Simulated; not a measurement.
Pb4Se3S: results and run times by method

The system is a crystal of composition Pb4Se3S. A run at the HSE06 level (8 atoms, 4×4×2 k mesh) finished in 5.0 min, on 4 threads of an Arm Neoverse N1. Every run below took under ten minutes.

Cell: 8 atoms, space group P4/mmm, edges of 4.306, 4.306 and 12.208 Å, angles of 90°, 28.30 Å³ per atom. Single points with forces, stress and bands on a path, computed with an electronic-structure code. Settings: no spin polarisation. Hardware for each run: 4 threads of an Arm Neoverse N1.

Method  Basis        k mesh  Gap (eV)  Pressure (GPa)  Largest force (eV/Å)  Wall time  Notes
PBE     PAW, 420 eV  6×6×2   0.28      1.9             0.007                 22 s       also fields on a grid
r²SCAN  PAW, 500 eV  6×6×2   0.55      1.0             0.002                 21 s
HSE06   PAW, 420 eV  4×4×2   0.69      0.8             0.004                 5.0 min
PBE0    PAW, 420 eV  4×4×2   1.28      0.9             0.004                 5.1 min

No ratio to PBE is drawn for r²SCAN, HSE06 or PBE0, since the runs differ in settings.

Starting cell: 8 atoms, space group P4/mmm, edges of 4.302, 4.302 and 12.201 Å, angles of 90°, 28.22 Å³ per atom. Relaxation of cell and atoms, run with an electronic-structure code. Settings: plane waves to 500 eV with PAW; a 6×6×2 k mesh; no spin polarisation. r²SCAN+rVV10 took 76 s on 4 threads of an Arm Neoverse N1. Result: relaxed volume 28.30 Å³/atom, gap 0.51 eV.

The HSE06 run was launched with:
    dft run input.yaml --threads 4 --pin off --max-ram 5529MiB --backend cpu --events-out ev --progress --plain --runs-dir out

Times are wall-clock times, each measured once on a shared host, where other jobs can slow it. The times of the program are those of a development build of December 2026. Gaps are read on the k mesh, which can miss the band edges. Results belong to these settings; their convergence is not shown here.
